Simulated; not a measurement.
# Hg2TeS at 2 levels of theory: results, times and hardware

The system is a crystal of composition Hg2TeS. A run at the r²SCAN level (4 atoms, 6×6×6 k mesh) finished in 27 s, on 4 threads of an Arm Neoverse N1. Every run below took under a minute.

Cell: 4 atoms, space group R3m, edges of 7.683 Å, angles of 33.4°, 30.67 Å³ per atom. Single points with bands on a path and Wannier functions, run with an electronic-structure code. Settings: a 6×6×6 k mesh; no spin polarisation. Each run used 4 threads of an Arm Neoverse N1.
- PBE (plane waves to 420 eV with PAW): 31 s; no gap
- r²SCAN (plane waves to 500 eV with PAW): 27 s; no gap

No ratio is drawn from the two times, since the runs differ in settings.

The r²SCAN run was launched with `dft run input.yaml --threads 4 --pin off --max-ram 3686MiB --backend cpu --events-out ev --progress --plain --runs-dir out`.

Each time is the wall time of a single run on a shared host, where other jobs can slow it. The times of the program are those of a development build of December 2026. The results hold for the settings shown, and need not be converged.
